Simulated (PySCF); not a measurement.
# Timings for C5H14N2: PBE and PBE0

C5H14N2 (SMILES CNCCN(C)C) has 21 atoms, and is taken here as neutral and with spin multiplicity 1. An NMR calculation at the PBE0/cc-pVDZ level (168 basis functions) needed 20 s in PySCF, on 1 thread of an Arm Neoverse V2. Every run below took under a minute.

Neighbour distances: C–N 1.45 to 1.46 Å, C–C 1.53 Å, N–H 1.02 Å, C–H 1.09 to 1.10 Å. NMR calculations, run with PySCF 2.14.0 (with in-house routines). Settings: density fitting. Each one ran with 1 thread of an Arm Neoverse V2.

| Method | Basis | Mean C shielding (ppm) | Mean H shielding (ppm) | HOMO–LUMO gap (eV) | Wall time | Notes |
| --- | --- | --- | --- | --- | --- | --- |
| PBE | pcSseg-1 (189 functions) | 131.0 | 29.31 | 5.18 | 40 s | also field gradients |
| PBE0 | cc-pVDZ (168 functions) | 151.2 | 29.51 | 7.90 | 20 s | continuum solvent, acetone |

No ratio is drawn from the two times, since the runs differ in settings.

Times are wall-clock times, each measured once on a host shared with other jobs, which makes it rough. Results belong to these settings; their convergence is not shown here.
